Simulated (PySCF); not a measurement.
# The cost of calculations on C4H4BF5O2

C4H4BF5O2 (SMILES FC(F)C1(C(F)(F)F)COBO1) has 16 atoms, and is taken here as neutral and with spin multiplicity 1. An NMR calculation at the PBE0/pcSseg-1 level (224 basis functions) took 1.9 min in PySCF, on 2 threads of an Intel Xeon at 2.5 GHz.

Neighbour distances include: C–F 1.33 to 1.35 Å, C–O 1.41 Å, B–O 1.35 to 1.37 Å, C–C 1.53 to 1.55 Å. NMR calculations, run with PySCF 2.14.0 (with in-house routines). Settings: density fitting. Hardware for each run: 2 threads of an Intel Xeon at 2.5 GHz.

| Method | Basis | Mean C shielding (ppm) | Mean H shielding (ppm) | HOMO–LUMO gap (eV) | Wall time | Notes |
| --- | --- | --- | --- | --- | --- | --- |
| PBE0 | pcSseg-1 (224 functions) | 86.1 | 26.47 | 9.37 | 1.9 min | also field gradients |
| ωB97X-D | pcSseg-2 (488 functions) | 82.1 | 26.67 | 12.93 | 6.1 min |  |

No ratio is drawn from the two times, since the runs differ in settings.

Each time is the wall time of a single run on a shared host, where other jobs can slow it. The results hold for the settings shown, and need not be converged.
